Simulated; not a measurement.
# What PBE and CCSD(T) cost for Si9NH15

Si9NH15 has 25 atoms, and is taken here as neutral and with spin multiplicity 1. A run at the CCSD(T)/def2-TZVPP level took 2.1 min, on one NVIDIA H100 GPU and 4 threads of an AMD EPYC 7R13 (Zen 3). Every run below took under five minutes.

Neighbour distances: Si–Si 2.33 to 2.38 Å, Si–N 1.98 Å, Si–H 1.50 Å, N–H 1.02 Å. Single points, run with an electronic-structure code. Settings: def2-TZVPP. Each run used one NVIDIA H100 GPU and 4 threads of an AMD EPYC 7R13 (Zen 3).

| Method | Energy (hartree) | Dipole (D) | Wall time | Notes |
| --- | --- | --- | --- | --- |
| LDA | −2658.43811 | 7.55 | 3.1 s | also forces |
| PBE-D4 | −2668.00358 | 7.63 | 3.5 s | also forces |
| B97M-V | −2668.71754 | 7.97 | 4.7 s | also forces |
| r²SCAN-D4 | −2669.11983 | 7.89 | 3.4 s | also forces |
| B3LYP-D4 | −2669.60924 | 7.88 | 3.6 s | also forces |
| PBE0-D4 | −2668.26236 | 7.89 | 3.6 s | also forces |
| ωB97M-V | −2669.12261 | 8.02 | 6.1 s | also forces |
| B2PLYP | −2668.20398 | – | 4.7 s |  |
| MP2 | −2665.01755 | – | 2.9 s |  |
| CCSD(T) | −2665.22809 | – | 2.1 min |  |

No ratio to PBE-D4 is drawn for the higher levels, because of different settings or a GPU on a shared host.

Times are wall-clock times, each measured once on a shared host, where other jobs can slow it. Other jobs may have used the GPU too. The times of the program are those of a development build of December 2026. Unless noted, its times include a search for a lower state from other starts. Results belong to these settings; their convergence is not shown here.
